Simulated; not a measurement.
# Timings for Sr4Tl2CO9: PBE, HSE06 and more

The system is a crystal of composition Sr4Tl2CO9. A run at the HSE06 level (16 atoms, 4×4×4 k mesh) finished in 2.7 min, on one NVIDIA H100 GPU and 2 threads of an AMD EPYC 7R13 (Zen 3). Every run below took under five minutes.

Cell: 16 atoms, space group Imm2, edges of 10.012 Å, angles of 150.8°, 41.7° and 151°, 14.82 Å³ per atom. Single points with forces, stress and bands on a path, run with an electronic-structure code. Settings: no spin polarisation. Each run used one NVIDIA H100 GPU and 2 threads of an AMD EPYC 7R13 (Zen 3).

| Method | Basis | k mesh | Gap (eV) | Pressure (GPa) | Largest force (eV/Å) | Wall time | Notes |
| --- | --- | --- | --- | --- | --- | --- | --- |
| PBE | PAW, 420 eV | 8×8×8 | 1.46 | 3.5 | 0.527 | 58 s |  |
| r²SCAN | PAW, 500 eV | 8×8×8 | 1.75 | 0.0 | 0.003 | 26 s |  |
| HSE06 | PAW, 420 eV | 4×4×4 | 2.51 | −0.9 | 0.464 | 2.7 min | also fields on a grid |
| PBE0 | PAW, 420 eV | 4×4×4 | 3.22 | −1.0 | 0.464 | 2.2 min |  |

No ratio to PBE is drawn for r²SCAN, HSE06 or PBE0, since the runs differ in settings.

Starting cell: 16 atoms, space group Imm2, edges of 10.120 Å, angles of 150.7°, 41.7° and 150.9°, 15.35 Å³ per atom. Relaxation of cell and atoms, computed with an electronic-structure code. Settings: plane waves to 500 eV with PAW; a 6×6×6 k mesh; no spin polarisation. r²SCAN took 2.6 min on one NVIDIA H100 GPU and 2 threads of an AMD EPYC 7R13 (Zen 3). Result: relaxed volume 14.82 Å³/atom, gap 1.75 eV.

Each time is the wall time of a single run on a shared host, where other jobs can slow it. Other jobs may have used the GPU too. The times of the program are those of a development build of December 2026. Gaps are read on the k mesh, which can miss the band edges. The results hold for the settings shown, and need not be converged.
